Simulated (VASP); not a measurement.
# The cost of calculations on Rb2ScTlCl6

The system is a crystal of composition Rb2ScTlCl6. A relaxation of cell and atoms at the r²SCAN level (10 atoms, 4×4×4 k mesh) needed 46 min in VASP, with 1 MPI rank on an AMD EPYC (Zen 5).

Starting cell: 10 atoms, space group Fm-3m, edges of 7.864 Å, angles of 60°, 34.39 Å³ per atom. Relaxations of cell and atoms, computed with VASP 6.6.1. Settings: a 4×4×4 k mesh; no spin polarisation. Each run used 1 MPI rank on an AMD EPYC (Zen 5).

| Method | Basis | Relaxed volume (Å³/atom) | Gap (eV) | Wall time |
| --- | --- | --- | --- | --- |
| PBEsol | PAW (Cl, Rb_sv, Sc_sv, Tl_d), 500 eV | 32.21 | 3.18 | 11 min |
| r²SCAN | PAW (Cl, Rb_sv, Sc_sv, Tl_d), 550 eV | 33.23 | 3.70 | 46 min |

No ratio is drawn from the two times, since the runs differ in settings. The time of r²SCAN includes a first relaxation with PBE, which took 2.9 min.

Each step of the r²SCAN run was launched with `mpirun -np 1 vasp_std > vasp.out`.

Times are wall-clock times, each measured once on a shared host, where other jobs can slow it. Gaps are read on the k mesh, which can miss the band edges. Results belong to these settings; their convergence is not shown here.
